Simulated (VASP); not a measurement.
MgNi3B: results and run times by method

The system is a crystal of composition MgNi3B. A relaxation of cell and atoms at the r²SCAN level (5 atoms, 7×7×7 k mesh) took 8.0 min in VASP, with 1 MPI rank on an AMD EPYC (Zen 5). Every run below took under ten minutes.

Starting cell: 5 atoms, space group Pm-3m, edges of 3.862 Å, angles of 90°, 11.52 Å³ per atom. Relaxations of cell and atoms, computed with VASP 6.6.1. Further output: populations. Settings: spin-polarised.

Method  Basis                    k mesh    Relaxed volume (Å³/atom)  Gap (eV)  Wall time  Hardware
PBEsol  PAW (B, Mg, Ni), 580 eV  12×12×12  11.15                     none      3.6 min    4 MPI ranks, Intel Xeon Platinum 8259CL (Cascade Lake)
r²SCAN  PAW (B, Mg, Ni), 660 eV  7×7×7     11.20                     none      8.0 min    1 MPI rank, AMD EPYC (Zen 5)

No cost ratio is given, since the runs differ in hardware and settings. The time of r²SCAN includes a first relaxation with PBE, which took 76 s.

Each step of the r²SCAN run was launched with:
    mpirun -np 1 vasp_std > vasp.out

Each time is the wall time of a single run on a host shared with other jobs, which makes it rough. Some runs may not have reached the lowest state. The results hold for the settings shown, and need not be converged.
